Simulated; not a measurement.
# What HF and r²SCAN cost for SiSbNH2F

SiSbNH2F (SMILES F[SiH]=[N+]=[SbH]) has 6 atoms, and is taken here with a charge of +1 and with spin multiplicity 1. A run at the r²SCAN-D4/def2-SVP level (82 basis functions) needed 1.5 s, on 2 threads of an Arm Neoverse V2. Every run below took under ten seconds.

Neighbour distances include: Sb–N 1.89 Å, Si–F 1.58 Å, Si–N 1.63 Å, Sb–H 1.72 Å. Single points, computed with an electronic-structure code. Each run used 2 threads of an Arm Neoverse V2.
- r²SCAN-D4 (def2-SVP, 82 functions; no search from other starts; core potential): 1.5 s; energy −685.06038 hartree, HOMO–LUMO gap 2.43 eV
- HF (STO-3G, 48 functions): 0.32 s; energy −6689.70214 hartree

No cost ratio is given, since the runs differ in settings.

The r²SCAN-D4/def2-SVP run was launched with `dft run input.yaml --threads 2 --pin off --max-ram 4350MiB --events-out events.jsonl --progress --plain --runs-dir runs`.

Times are wall-clock times, each measured once on a host shared with other jobs, which makes it rough. The times of the program are those of a development build of December 2026. Unless noted, its times include a search for a lower state from other starts. Results belong to these settings; their convergence is not shown here.
